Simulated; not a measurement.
# What PBE and r²SCAN cost for Sr2MgMoO6

The system is a periodic cell of composition Sr2MgMoO6. A run at the r²SCAN level (10 atoms, 6×6×6 k mesh) finished in 33 s, on 2 threads of an Arm Neoverse V2. Every run below took under a minute.

Cell: 10 atoms, edges of 5.574, 5.571 and 5.579 Å, angles of 120°, 119.6° and 90.2°, 12.30 Å³ per atom. Single points with forces and stress, run with an electronic-structure code. Settings: a 6×6×6 k mesh; no spin polarisation. Each one ran with 2 threads of an Arm Neoverse V2.
- PBE (plane waves to 420 eV with PAW; also bands on a path): 18 s; gap 2.26 eV, pressure 4.2 GPa, largest force 0.214 eV/Å
- r²SCAN (plane waves to 500 eV with PAW): 33 s; gap 2.56 eV, pressure 0.0 GPa, largest force 0.003 eV/Å

No ratio is drawn from the two times, since the runs differ in settings.

The r²SCAN run was launched with `dft run input.yaml --threads 2 --pin off --max-ram 3686MiB --backend cpu --events-out ev --progress --plain --runs-dir out`.

Times are wall-clock times, each measured once on a shared host, where other jobs can slow it. The times of the program are those of a development build of December 2026. Gaps are read on the k mesh, which can miss the band edges. Results belong to these settings; their convergence is not shown here.
